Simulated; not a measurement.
# What r²SCAN and PBE0 cost for CH4FNO

CH4FNO (SMILES NC(O)F) has 8 atoms, and is taken here as neutral and with spin multiplicity 3, which need not be its ground state. A run at the PBE0/def2-TZVPD level (190 basis functions) took 30 s, on 1 thread of an Intel Xeon at 2.5 GHz (Skylake/Cascade Lake). Every run below took under a minute.

Neighbour distances include: C–F 1.39 Å, C–O 1.40 Å, C–N 1.42 Å, O–H 0.97 Å. Single point, run with an electronic-structure code. Settings: def2-TZVPD (190 functions); unrestricted. PBE0 took 30 s on 1 thread of an Intel Xeon at 2.5 GHz (Skylake/Cascade Lake). Result: energy −269.91805 hartree.

Another geometry was used too. Neighbour distances include: C–F 1.38 Å, C–O 1.38 Å, C–N 1.41 Å, O–H 0.96 Å. Single point, computed with an electronic-structure code. Settings: def2-SVP (76 functions); unrestricted; no search from other starts. r²SCAN-D4 took 6.0 s on 1 thread of an Intel Xeon at 2.5 GHz (Skylake/Cascade Lake). Result: energy −269.71515 hartree.

The PBE0/def2-TZVPD run was launched with `dft run input.yaml --threads 1 --pin off --max-ram 2610MiB --events-out events.jsonl --progress --plain --runs-dir runs`.

Each time is the wall time of a single run on a shared host, where other jobs can slow it. The program was a development build of December 2026, and later builds may differ in speed. Unless noted, its times include a search for a lower state from other starts. The results hold for the settings shown, and need not be converged.
